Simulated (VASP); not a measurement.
# Timings for LaAl3As2H6O14: PBE and r²SCAN

The system is a periodic cell of composition LaAl3As2H6O14. A run at the r²SCAN level (26 atoms, 4×4×4 k mesh) finished in 51 min in VASP, with 1 MPI rank on an Intel Xeon Platinum 8259CL (Cascade Lake).

Cell: 26 atoms, space group R-3m, edges of 6.840 Å, angles of 61.9°, 9.07 Å³ per atom. Single points with forces and stress, computed with VASP 6.6.1. Settings: a 4×4×4 k mesh; no spin polarisation. Each one ran with 1 MPI rank on an Intel Xeon Platinum 8259CL (Cascade Lake).

| Method | Basis | Gap (eV) | Pressure (GPa) | Largest force (eV/Å) | Wall time | Notes |
| --- | --- | --- | --- | --- | --- | --- |
| PBE | PAW (Al, As, H, La, O), 600 eV | 4.46 | 6.0 | 0.453 | 12 min | also fields on a grid |
| r²SCAN | PAW (Al, As, H, La, O), 520 eV | 5.18 | −0.3 | 0.317 | 51 min | also field gradients |

No ratio is drawn from the two times, since the runs differ in settings. The time of r²SCAN includes a first step with PBE, which took 9.3 min.

Each step of the r²SCAN run was launched with `mpirun -np 1 vasp_std > vasp.out`.

Times are wall-clock times, each measured once on a host shared with other jobs, which makes it rough. Gaps are read on the k mesh, which can miss the band edges. The results hold for the settings shown, and need not be converged.
